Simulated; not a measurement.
# What PBE and CCSD(T) cost for C7H8

C7H8 has 15 atoms, and is taken here with a charge of +1 and with spin multiplicity 2. A run at the CCSD(T)/def2-TZVPP level (329 basis functions) finished in 31 s, on one NVIDIA H100 GPU and 2 threads of an AMD EPYC 7R13 (Zen 3). Every run below took under a minute.

Neighbour distances: C–C 1.33 to 1.51 Å, C–H 1.08 to 1.10 Å. Single points, run with an electronic-structure code. Settings: unrestricted. Each run used one NVIDIA H100 GPU and 2 threads of an AMD EPYC 7R13 (Zen 3).

| Method | Basis | Energy (hartree) | Correlation energy (hartree) | Wall time | Notes |
| --- | --- | --- | --- | --- | --- |
| PBE-D4 | def2-TZVPP (329 functions) | −270.97746 | – | 6.5 s |  |
| r²SCAN-D4 | def2-TZVPP (329 functions) | −271.17049 | – | 10 s |  |
| B3LYP-D4 | def2-TZVPP (329 functions) | −271.35885 | – | 9.0 s |  |
| PBE0-D4 | def2-TZVPP (329 functions) | −271.00623 | – | 11 s |  |
| ωB97M-V | def2-TZVPP (329 functions) | −271.20061 | – | 10 s |  |
| B2PLYP | def2-TZVPP (329 functions) | −271.07629 | – | 7.0 s | 7 frozen orbitals |
| MP2 | def2-QZVPP (639 functions) | −270.67383 | −1.11565 | 8.5 s | 7 frozen orbitals |
| CCSD(T) | def2-TZVPP (329 functions) | −270.70997 | −1.16329 | 31 s | 7 frozen orbitals |

No ratio to PBE-D4/def2-TZVPP is drawn for the higher levels, because of different settings or searches for a lower state. ⟨S²⟩ of the unrestricted determinant reaches 0.99, against 0.75 for a pure spin state. A busy host probably lengthened the run of PBE0-D4/def2-TZVPP.

The CCSD(T)/def2-TZVPP run was launched with `dft run in.yaml --threads 2 --pin off --events-out ev --progress --plain --max-ram 32768MiB --backend cuda --devices 0, --max-vram 18GiB`.

Each time is the wall time of a single run on a host shared with other jobs, which makes it rough. Other jobs may have used the GPU too. The program was a development build of December 2026, and later builds may differ in speed. Unless noted, its times include a search for a lower state from other starts. The results hold for the settings shown, and need not be converged.
